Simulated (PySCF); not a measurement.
# Timings for C3H3N2S: r²SCAN, PBE0 and more

C3H3N2S (SMILES N#CC(=N)C[S-]) has 9 atoms, and is taken here with a charge of −1 and with spin multiplicity 1. A run at the PBE0-D3(BJ)/ma-def2-TZVP level (234 basis functions) needed 22 s in PySCF, on 1 thread of an AMD EPYC. Every run below took under a minute.

Neighbour distances include: C–S 1.81 Å, C–N 1.18 to 1.29 Å, C–C 1.45 to 1.53 Å, N–H 1.06 Å. Single points, run with PySCF 2.14.0 (with in-house routines). Settings: density fitting. Each one ran with 1 thread of an AMD EPYC.

| Method | Basis | Energy (hartree) | HOMO–LUMO gap (eV) | Wall time | Notes |
| --- | --- | --- | --- | --- | --- |
| r²SCAN | 6-31+G* (118 functions) | −623.71751 | 1.85 | 32 s | continuum solvent, 1,4-dioxane |
| CAM-B3LYP | def2-SVP (103 functions) | −623.41998 | 5.29 | 14 s |  |
| PBE0-D3(BJ) | ma-def2-TZVP (234 functions) | −623.60585 | 3.67 | 22 s | continuum solvent, diethylether |

No ratio to r²SCAN/6-31+G* is drawn for CAM-B3LYP/def2-SVP or PBE0-D3(BJ)/ma-def2-TZVP, since the runs differ in settings.

Each time is the wall time of a single run on a shared host, where other jobs can slow it. Results belong to these settings; their convergence is not shown here.
